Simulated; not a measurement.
# What PBE and HSE06 cost for NaSi11O23

The system is a supercell of composition NaSi11O23 with a charge of +1 per cell. A run at the HSE06 level (35 atoms, 1×1×1 shifted k mesh) needed 22 s, on 8 threads of an Arm Neoverse V2, building on an earlier run. Every run below took under a minute.

Cell: 35 atoms, edges of 7.454, 7.454 and 10.042 Å, angles of 70.3°, 70.3° and 71.4°, 13.75 Å³ per atom. Single points with forces, computed with an electronic-structure code. Settings: a 1×1×1 shifted k mesh; no spin polarisation. Each run used 8 threads of an Arm Neoverse V2.

| Method | Basis | Gap (eV) | Largest force (eV/Å) | Wall time | Notes |
| --- | --- | --- | --- | --- | --- |
| PBE | PAW (an earlier set), 550 eV | 2.93 | 0.027 | 3.7 s |  |
| r²SCAN | PAW (an earlier set), 500 eV | 3.52 | 0.539 | 5.5 s |  |
| HSE06 | PAW (an earlier set), 420 eV | 4.90 | 1.008 | 22 s | started from an earlier run; also populations and analysis of states |

No ratio to PBE is drawn for r²SCAN or HSE06, since the runs differ in settings.

The HSE06 run was launched with `dft run input.yaml --threads 8 --pin off --max-ram 18841MiB --backend cpu --events-out ev --progress --plain --runs-dir out`.

Times are wall-clock times, each measured once on a shared host, where other jobs can slow it. The program was a development build of December 2026, and later builds may differ in speed. Gaps lie between the cell's highest filled and lowest empty level on the k mesh. The 1×1×1 mesh is coarse, and a denser one would cost more. Results belong to these settings; their convergence is not shown here.
